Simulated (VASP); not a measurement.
# WCl5: results and run times by method

The system is a crystal of composition WCl5. A run at the r²SCAN level (12 atoms, 6×6×4 k mesh) took 4.9 min in VASP, with 8 MPI ranks on an Intel Xeon Platinum 8559C (Emerald Rapids).

Cell: 12 atoms, space group P6_3/mmc, edges of 7.706, 7.706 and 8.442 Å, angles of 90°, 90° and 120°, 36.18 Å³ per atom. Single points with forces and stress, run with VASP 6.6.1. Settings: plane waves to 520 eV with PAW (Cl, W_sv); no spin polarisation.
- PBE (4×4×3 mesh): 54 s with 1 MPI rank on an Intel Xeon 6975P-C (Granite Rapids); no gap, pressure 0.0 GPa, largest force 0.005 eV/Å
- r²SCAN (6×6×4 mesh): 4.9 min with 8 MPI ranks on an Intel Xeon Platinum 8559C (Emerald Rapids); no gap, pressure −1.0 GPa, largest force 0.219 eV/Å

No cost ratio is given, since the runs differ in hardware and settings.

The r²SCAN run was launched with `mpirun -np 8 vasp_std > vasp.out`.

Each time is the wall time of a single run on a host shared with other jobs, which makes it rough. Results belong to these settings; their convergence is not shown here.
